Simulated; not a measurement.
How long does PBE0 take for C3H6FGa?

C3H6FGa has 11 atoms, and is taken here with a charge of +1 and with spin multiplicity 2. A run at the PBE0/cc-pVTZ level (247 basis functions) took 9.0 s, on 4 threads of an Intel Xeon 6975P-C (Granite Rapids). Every run below took under a minute.

Neighbour distances include: Ga–C 1.98 Å, C–F 1.36 Å, C–C 1.32 to 1.50 Å, Ga–H 1.57 Å. Single points with forces, run with an electronic-structure code. Each run used 4 threads of an Intel Xeon 6975P-C (Granite Rapids).

Method             Basis                        Energy (hartree)  Wall time  Notes
revPBE-D3(BJ)-ATM  def2-mTZVPP (147 functions)  −2142.13789       10 s       restricted open-shell
PBE0               cc-pVTZ (247 functions)      −2141.85988       9.0 s      unrestricted

No cost ratio is given, since the runs differ in settings.

The PBE0/cc-pVTZ run was launched with:
    dft run in.yaml --threads 4 --pin off --events-out ev --progress --plain --max-ram 10444MiB

Each time is the wall time of a single run on a shared host, where other jobs can slow it. The program was a development build of December 2026, and later builds may differ in speed. Unless noted, its times include a search for a lower state from other starts. Results belong to these settings; their convergence is not shown here.
